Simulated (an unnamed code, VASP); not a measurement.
# What HSE06 cost for W16NS31

The system is a slab of composition W16NS31. A run at the HSE06 level (48 atoms, 1×1×1 k mesh) finished in 64 s in the unnamed code, on one NVIDIA GB300 GPU and 8 threads of an Arm Neoverse V2.

Cell: 48 atoms, edges of 12.581, 12.581 and 18.000 Å, angles of 90°, 90° and 120°. Single points with forces, populations and analysis of states, computed with the unnamed code. Settings: a 1×1×1 k mesh; spin-polarised. Each run used one NVIDIA GB300 GPU and 8 threads of an Arm Neoverse V2.

| Method | Basis | Gap (eV) | Largest force (eV/Å) | Net moment (μB) | Wall time |
| --- | --- | --- | --- | --- | --- |
| r²SCAN | PAW, 500 eV | 0.27 | 0.124 | 1.00 | 15 s |
| HSE06 | PAW, 420 eV | 0.63 | 0.197 | 1.00 | 64 s |

No cost ratio is given, since the runs differ in settings. At one k point in this cell, the results of HSE06 may be off.

The cell is the same as above. Single points with forces, stress and populations, computed with VASP 6.6.1. Settings: a 1×1×1 k mesh; spin-polarised.

| Method | Basis | Largest force (eV/Å) | Hardware | Notes |
| --- | --- | --- | --- | --- |
| PBEsol | PAW (N, S, W_sv), 520 eV | 0.149 | 1 MPI rank, Intel Xeon |  |
| r²SCAN | PAW (N, S, W_sv), 580 eV | 0.267 | 1 × NVIDIA H100 + 4 MPI ranks, AMD EPYC 7R13 (Zen 3) | also fields on a grid |

The HSE06 run was launched with `dft run in.yaml --threads 8 --pin off --max-ram 118750MiB --runs-dir r --events-out ev --progress --plain --backend cuda --devices 0,`.

Each time is the wall time of a single run on a host shared with other jobs, which makes it rough. Other jobs may have used the GPU too. The times of the unnamed code are those of a development build of December 2026. With spin, its times can include a search for a lower state. Gaps lie between the cell's highest filled and lowest empty level on the k mesh. The results hold for the settings shown, and need not be converged.
